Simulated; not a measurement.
# How long does r²SCAN take for C3H4Be?

C3H4Be has 8 atoms, and is taken here as neutral and with spin multiplicity 1. A run at the r²SCAN-D4/def2-SVP level (71 basis functions) needed 1.4 s, on 1 thread of an Arm Neoverse V2. Every run below took under ten seconds.

Neighbour distances: C–C 1.26 to 1.36 Å, Be–C 1.79 to 1.98 Å, C–H 1.07 to 1.08 Å, Be–H 1.27 Å. Single points, run with an electronic-structure code. Each run used 1 thread of an Arm Neoverse V2.

| Method | Basis | Energy (hartree) | Wall time | Notes |
| --- | --- | --- | --- | --- |
| r²SCAN-D4 | def2-SVP (71 functions) | −131.20133 | 1.4 s | no search from other starts |
| HF | STO-3G (24 functions) | −128.86690 | 0.10 s |  |

No cost ratio is given, since the runs differ in settings.

The r²SCAN-D4/def2-SVP run was launched with `dft run input.yaml --threads 1 --pin off --max-ram 2610MiB --events-out events.jsonl --progress --plain --runs-dir runs`.

Each time is the wall time of a single run on a host shared with other jobs, which makes it rough. The times of the program are those of a development build of December 2026. Unless noted, its times include a search for a lower state from other starts. Results belong to these settings; their convergence is not shown here.
